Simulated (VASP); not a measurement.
# Timings for Sr: PBEsol and r²SCAN

The system is a crystal of composition Sr. A run at the r²SCAN level (4 atoms, 4×4×4 k mesh) finished in 7.4 min in VASP, with 1 MPI rank on an Intel Xeon Platinum 8488C (Sapphire Rapids). Every run below took under ten minutes.

Cell: 4 atoms, space group Cmce, edges of 6.466, 6.466 and 6.580 Å, angles of 90°, 90° and 118.9°, 60.19 Å³ per atom. Single points with forces, stress and fields on a grid, run with VASP 6.6.1. Settings: a 4×4×4 k mesh; no spin polarisation.

| Method | Basis | Gap (eV) | Pressure (GPa) | Largest force (eV/Å) | Wall time | Hardware |
| --- | --- | --- | --- | --- | --- | --- |
| PBEsol | PAW (Sr_sv), 500 eV | none | 0.6 | 0.240 | 94 s | 1 MPI rank, AMD EPYC (Zen 5) |
| r²SCAN | PAW (Sr_sv), 520 eV | none | 1.1 | 0.129 | 7.4 min | 1 MPI rank, Intel Xeon Platinum 8488C (Sapphire Rapids) |

No cost ratio is given, since the runs differ in hardware and settings. The time of r²SCAN includes a first step with PBE, which took 96 s.

Each step of the r²SCAN run was launched with `mpirun -np 1 vasp_std > vasp.out`.

Times are wall-clock times, each measured once on a host shared with other jobs, which makes it rough. Results belong to these settings; their convergence is not shown here.
